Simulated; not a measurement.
What r²SCAN and CCSD(T) cost for CH7CuSi2

CH7CuSi2 (SMILES C[SiH2][Cu-][SiH2+]) has 11 atoms, and is taken here as neutral and with spin multiplicity 1. A run at the CCSD(T)/def2-SVP level (116 basis functions) needed 22 s, on 2 threads of an Arm Neoverse V1. Every run below took under a minute.

Neighbour distances: Cu–Si 2.11 to 2.23 Å, Si–C 1.90 Å, Si–H 1.50 to 1.51 Å, C–H 1.09 to 1.10 Å. Single points, run with an electronic-structure code. Hardware for each run: 2 threads of an Arm Neoverse V1.

Method   Basis                       Energy (hartree)  Correlation energy (hartree)  HOMO–LUMO gap (eV)  Dipole (D)  Wall time  Notes
PBE0     def2-TZVPD (234 functions)  −2261.27188       –                             3.34                1.28        12 s       also forces
MP2      def2-TZVPP (277 functions)  −2260.03363       −1.34107                      –                   –           13 s       16 frozen orbitals
CCSD(T)  def2-SVP (116 functions)    −2259.03309       −0.81651                      –                   –           22 s       16 frozen orbitals

No ratio to PBE0/def2-TZVPD is drawn for MP2/def2-TZVPP or CCSD(T)/def2-SVP, since the runs differ in settings.

Another geometry was used too. Neighbour distances: Cu–Si 2.27 to 2.37 Å, Si–C 1.93 Å, Si–H 1.49 Å, C–H 1.09 Å. Single point, run with an electronic-structure code. Settings: def2-SVP (116 functions); no search from other starts. r²SCAN-D4 took 2.9 s on 2 threads of an Arm Neoverse V1. Result: energy −2261.22631 hartree.

The CCSD(T)/def2-SVP run was launched with:
    dft run input.yaml --threads 2 --pin off --max-ram 4350MiB --events-out events.jsonl --progress --plain --runs-dir runs

Each time is the wall time of a single run on a host shared with other jobs, which makes it rough. The program was a development build of December 2026, and later builds may differ in speed. Unless noted, its times include a search for a lower state from other starts. The results hold for the settings shown, and need not be converged.
